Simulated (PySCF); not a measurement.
# C6H10O2S2: results and run times by method

C6H10O2S2 (SMILES CC(=O)OC1CSCSC1) has 20 atoms, and is taken here as neutral and with spin multiplicity 1. An NMR calculation at the WP04/6-31G* level (168 basis functions) took 71 s in PySCF, on 1 thread of an Intel Xeon Platinum 8488C (Sapphire Rapids).

Neighbour distances: C–S 1.81 to 1.82 Å, C–O 1.20 to 1.43 Å, C–C 1.50 to 1.53 Å, C–H 1.09 to 1.10 Å. NMR calculations, run with PySCF 2.14.0 (with in-house routines). Settings: density fitting. Each run used 1 thread of an Intel Xeon Platinum 8488C (Sapphire Rapids).

| Method | Basis | Mean C shielding (ppm) | Mean H shielding (ppm) | HOMO–LUMO gap (eV) | Wall time | Notes |
| --- | --- | --- | --- | --- | --- | --- |
| revPBE | def2-SVP (198 functions) | 129.9 | 29.07 | 4.27 | 54 s |  |
| WP04 | 6-31G* (168 functions) | 123.7 | 29.84 | 5.42 | 71 s | also field gradients and fields on a grid |

No cost ratio is given, since the runs differ in settings.

Times are wall-clock times, each measured once on a shared host, where other jobs can slow it. Results belong to these settings; their convergence is not shown here.
